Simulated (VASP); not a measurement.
# Li2Ge4N at 2 levels of theory: results, times and hardware

The system is a crystal of composition Li2Ge4N. A run at the r²SCAN level (7 atoms, 12×12×4 k mesh) finished in 30 min in VASP, with 1 MPI rank on an Intel Xeon (Emerald Rapids).

Cell: 7 atoms, space group P-6m2, edges of 3.989, 3.989 and 8.686 Å, angles of 90°, 90° and 120°, 17.10 Å³ per atom. Single points with forces and stress, run with VASP 6.6.1. Settings: a 12×12×4 k mesh; no spin polarisation.

| Method | Basis | Gap (eV) | Pressure (GPa) | Largest force (eV/Å) | Wall time | Hardware | Notes |
| --- | --- | --- | --- | --- | --- | --- | --- |
| PBE | PAW (Ge_d, Li_sv, N), 750 eV | none | 0.0 | 0.010 | 6.3 min | 1 MPI rank, AMD EPYC (Zen 5) |  |
| r²SCAN | PAW (Ge_d, Li_sv, N), 830 eV | none | −2.5 | 0.106 | 30 min | 1 MPI rank, Intel Xeon (Emerald Rapids) | also fields on a grid |

No ratio is drawn from the two times, since the runs differ in hardware and settings. The time of r²SCAN includes a first step with PBE, which took 8.1 min.

Each step of the r²SCAN run was launched with `mpirun -np 1 vasp_std > vasp.out`.

Times are wall-clock times, each measured once on a host shared with other jobs, which makes it rough. The results hold for the settings shown, and need not be converged.
